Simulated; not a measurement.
# The cost of calculations on C4H5BClN

C4H5BClN (SMILES Bc1cc(Cl)c[nH]1) has 12 atoms, and is taken here as neutral and with spin multiplicity 1. A run at the CCSD(T)/def2-SVP level (127 basis functions) needed 29 s, on 2 threads of an AMD EPYC 7R43 (Zen 3). Every run below took under a minute.

Neighbour distances include: C–Cl 1.73 Å, C–N 1.35 to 1.39 Å, C–C 1.40 to 1.41 Å, B–C 1.51 Å. Single points, run with an electronic-structure code. Hardware for each run: 2 threads of an AMD EPYC 7R43 (Zen 3).

| Method | Basis | Energy (hartree) | Correlation energy (hartree) | Wall time | Notes |
| --- | --- | --- | --- | --- | --- |
| MP2 | def2-TZVPP (298 functions) | −694.21522 | −1.12567 | 17 s | 11 frozen orbitals |
| CCSD(T) | def2-SVP (127 functions) | −693.66139 | −0.98774 | 29 s | 11 frozen orbitals |

No ratio is drawn from the two times, since the runs differ in settings.

Another geometry was used too. Neighbour distances include: C–Cl 1.72 Å, C–N 1.34 to 1.38 Å, C–C 1.38 to 1.40 Å, B–C 1.52 Å. Single point, computed with an electronic-structure code. Settings: def2-SVP (127 functions); no search from other starts. r²SCAN-D4 took 3.6 s on 2 threads of an AMD EPYC 7R43 (Zen 3). Result: energy −694.73495 hartree, HOMO–LUMO gap 3.65 eV.

The CCSD(T)/def2-SVP run was launched with `dft run input.yaml --threads 2 --pin off --max-ram 5220MiB --events-out events.jsonl --progress --plain --runs-dir runs`.

Each time is the wall time of a single run on a shared host, where other jobs can slow it. The times of the program are those of a development build of December 2026. Unless noted, its times include a search for a lower state from other starts. Results belong to these settings; their convergence is not shown here.
